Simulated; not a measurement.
# Timings for CdGeO3: PBE, HSE06 and more

The system is a crystal of composition CdGeO3. A run at the HSE06 level (10 atoms, 4×4×4 k mesh) finished in 13 min, on 4 threads of an Intel Xeon at 2.5 GHz (Skylake/Cascade Lake).

Cell: 10 atoms, space group Cmc2_1, edges of 6.077, 6.077 and 5.147 Å, angles of 90°, 90° and 127.9°, 15.01 Å³ per atom. Single points with forces, stress and bands on a path, computed with an electronic-structure code. Settings: no spin polarisation. Each one ran with 4 threads of an Intel Xeon at 2.5 GHz (Skylake/Cascade Lake).
- PBE (plane waves to 420 eV with PAW; 6×6×6 mesh; also fields on a grid): 45 s; gap 1.92 eV, pressure 5.3 GPa, largest force 0.541 eV/Å
- r²SCAN (plane waves to 500 eV with PAW; 6×6×6 mesh; also fields on a grid): 56 s; gap 2.41 eV, pressure 0.0 GPa, largest force 0.005 eV/Å
- HSE06 (plane waves to 420 eV with PAW; 4×4×4 mesh): 13 min; gap 3.54 eV, pressure −0.3 GPa, largest force 0.183 eV/Å
- PBE0 (plane waves to 420 eV with PAW; 4×4×4 mesh): 9.3 min; gap 4.27 eV, pressure −0.3 GPa, largest force 0.181 eV/Å

No ratio to PBE is drawn for r²SCAN, HSE06 or PBE0, since the runs differ in settings.

Starting cell: 10 atoms, space group Cmc2_1, edges of 6.152, 6.152 and 5.230 Å, angles of 90°, 90° and 127.6°, 15.68 Å³ per atom. Relaxations of cell and atoms, run with an electronic-structure code. Settings: a 6×6×4 k mesh; no spin polarisation. Each run used 4 threads of an Intel Xeon at 2.5 GHz (Skylake/Cascade Lake).
- PBEsol (plane waves to 420 eV with PAW): 2.2 min; relaxed volume 15.01 Å³/atom, gap 1.82 eV
- r²SCAN (plane waves to 500 eV with PAW): 2.7 min; relaxed volume 15.01 Å³/atom, gap 2.41 eV

No cost ratio is given, since the runs differ in settings.

The HSE06 run was launched with `dft run input.yaml --threads 4 --pin off --max-ram 6451MiB --backend cpu --events-out ev --progress --plain --runs-dir out`.

Each time is the wall time of a single run on a shared host, where other jobs can slow it. The program was a development build of December 2026, and later builds may differ in speed. Gaps are read on the k mesh, which can miss the band edges. The results hold for the settings shown, and need not be converged.
